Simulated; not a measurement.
How long does B3LYP take for ZrH4O3F?

ZrH4O3F has 9 atoms, and is taken here as neutral and with spin multiplicity 2. A geometry optimisation at the B3LYP-D4/def2-SVP level (107 basis functions) finished in 17 s, on 4 threads of an Arm Neoverse V2. Every run below took under a minute.

Neighbour distances at the start: Zr–F 1.96 Å, Zr–O 1.93 Å, O–H 0.96 Å. No bond of normal length joins ZrH3O3F and H, which come within 2.13 Å. Geometry optimisation, run with an electronic-structure code. Settings: def2-SVP (107 functions); unrestricted; core potential. B3LYP-D4 took 17 s on 4 threads of an Arm Neoverse V2. Result: energy −374.93119 hartree, dipole 3.15 D.

Neighbour distances at the start: Zr–F 1.96 Å, Zr–O 1.92 Å, O–H 0.94 Å. No bond of normal length joins ZrH3O3F and H, which come within 2.13 Å. Geometry optimisation, run with an electronic-structure code. Settings: def2-SVP (107 functions); unrestricted; core potential. HF took 17 s on 2 threads of an Arm Neoverse V2. Result: energy −372.83167 hartree, dipole 2.98 D.

The B3LYP-D4 run was launched with:
    dft run input.yaml --threads 4 --pin off --max-ram 5120MiB --backend cpu --events-out ev --progress --plain --runs-dir out

Each time is the wall time of a single run on a shared host, where other jobs can slow it. The times of the program are those of a development build of December 2026. Unless noted, its times include a search for a lower state from other starts. Results belong to these settings; their convergence is not shown here.
